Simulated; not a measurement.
# What HF and r²SCAN cost for Ga2H4O2F2

Ga2H4O2F2 has 10 atoms, and is taken here as neutral and with spin multiplicity 1. A run at the r²SCAN-D4/def2-SVP level (140 basis functions) finished in 3.9 s, on 2 threads of an Arm Neoverse V1.

Neighbour distances include: Ga–Ga 2.48 Å, Ga–F 1.81 to 1.92 Å, Ga–O 1.71 to 2.11 Å, Ga–H 1.54 Å. Single points, run with an electronic-structure code. Each run used 2 threads of an Arm Neoverse V1.
- r²SCAN-D4 (def2-SVP, 140 functions; no search from other starts): 3.9 s; energy −4201.44606 hartree, HOMO–LUMO gap 4.55 eV
- HF (STO-3G, 60 functions): 0.83 s; energy −4147.84943 hartree

No ratio is drawn from the two times, since the runs differ in settings.

The r²SCAN-D4/def2-SVP run was launched with `dft run input.yaml --threads 2 --pin off --max-ram 6090MiB --events-out events.jsonl --progress --plain --runs-dir runs`.

Each time is the wall time of a single run on a host shared with other jobs, which makes it rough. The times of the program are those of a development build of December 2026. Unless noted, its times include a search for a lower state from other starts. Results belong to these settings; their convergence is not shown here.
